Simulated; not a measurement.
# The cost of calculations on MnAl47O72

The system is a supercell of composition MnAl47O72 with a charge of +3 per cell. A run at the HSE06 level (120 atoms, 1×1×1 shifted k mesh) finished in 1.8 min, on one NVIDIA GB300 GPU and 8 threads of an Arm Neoverse V2. Every run below took under five minutes.

Cell: 120 atoms, edges of 9.548, 9.548 and 13.014 Å, angles of 90°, 90° and 120°, 8.56 Å³ per atom. Single point with forces, populations and analysis of states, run with an electronic-structure code. Settings: plane waves to 420 eV with PAW; a 1×1×1 shifted k mesh; spin-polarised; symmetry off. HSE06 took 1.8 min on one NVIDIA GB300 GPU and 8 threads of an Arm Neoverse V2. Result: gap 0.29 eV, largest force 0.521 eV/Å, net moment 1.00 μB.

At one k point in this cell, the results of HSE06 may be off. The forces show that the atoms are well away from equilibrium.

Starting cell: 120 atoms, edges of 9.548, 9.548 and 13.014 Å, angles of 90°, 90° and 120°, 8.56 Å³ per atom. Its atoms' positions may differ from those above. Relaxation of the atoms, run with an electronic-structure code. Further output: populations. Settings: plane waves to 420 eV with PAW; a 1×1×1 shifted k mesh; spin-polarised; symmetry off. PBEsol took 21 s on one NVIDIA GB300 GPU and 8 threads of an Arm Neoverse V2. Result: gap 0.04 eV, net moment 1.03 μB.

The HSE06 run was launched with `dft run in.yaml --threads 8 --pin off --max-ram 118750MiB --runs-dir r --events-out ev --progress --plain --backend cuda --devices 0,`.

Times are wall-clock times, each measured once on a shared host, where other jobs can slow it. Other jobs may have used the GPU too. The times of the program are those of a development build of December 2026. With spin, its times can include a search for a lower state. Gaps lie between the cell's highest filled and lowest empty level on the k mesh. The 1×1×1 mesh is coarse, and a denser one would cost more. Results belong to these settings; their convergence is not shown here.
